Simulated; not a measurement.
# What r²SCAN and CCSD(T) cost for AlNHOBr

AlNHOBr (SMILES [Br][Al]1[NH][O]1) has 5 atoms, and is taken here as neutral and with spin multiplicity 1. A run at the CCSD(T)/def2-TZVP level (153 basis functions) finished in 47 s, on 1 thread of an Intel Xeon Platinum 8488C (Sapphire Rapids). Every run below took under a minute.

Neighbour distances include: Al–Br 2.21 Å, Al–O 1.70 Å, Al–N 1.78 Å, N–O 1.59 Å. Single points, computed with an electronic-structure code. Hardware for each run: 1 thread of an Intel Xeon Platinum 8488C (Sapphire Rapids).

| Method | Basis | Energy (hartree) | Correlation energy (hartree) | HOMO–LUMO gap (eV) | Dipole (D) | Wall time | Notes |
| --- | --- | --- | --- | --- | --- | --- | --- |
| PBE0 | def2-TZVPD (186 functions) | −2946.68151 | – | 4.69 | 3.36 | 11 s | also forces |
| CCSD(T) | def2-TZVP (153 functions) | −2945.11588 | −0.82705 | – | – | 47 s | 16 frozen orbitals |

No cost ratio is given, since the runs differ in settings.

Another geometry was used too. Neighbour distances include: Al–Br 2.22 Å, Al–O 1.66 Å, Al–N 1.74 Å, N–O 1.58 Å. Single point, run with an electronic-structure code. Settings: def2-SVP (83 functions); no search from other starts. r²SCAN-D4 took 1.6 s on 1 thread of an Intel Xeon Platinum 8488C (Sapphire Rapids). Result: energy −2946.56861 hartree.

The CCSD(T)/def2-TZVP run was launched with `dft run input.yaml --threads 1 --pin off --max-ram 2610MiB --events-out events.jsonl --progress --plain --runs-dir runs`.

Times are wall-clock times, each measured once on a shared host, where other jobs can slow it. The times of the program are those of a development build of December 2026. Unless noted, its times include a search for a lower state from other starts. Results belong to these settings; their convergence is not shown here.
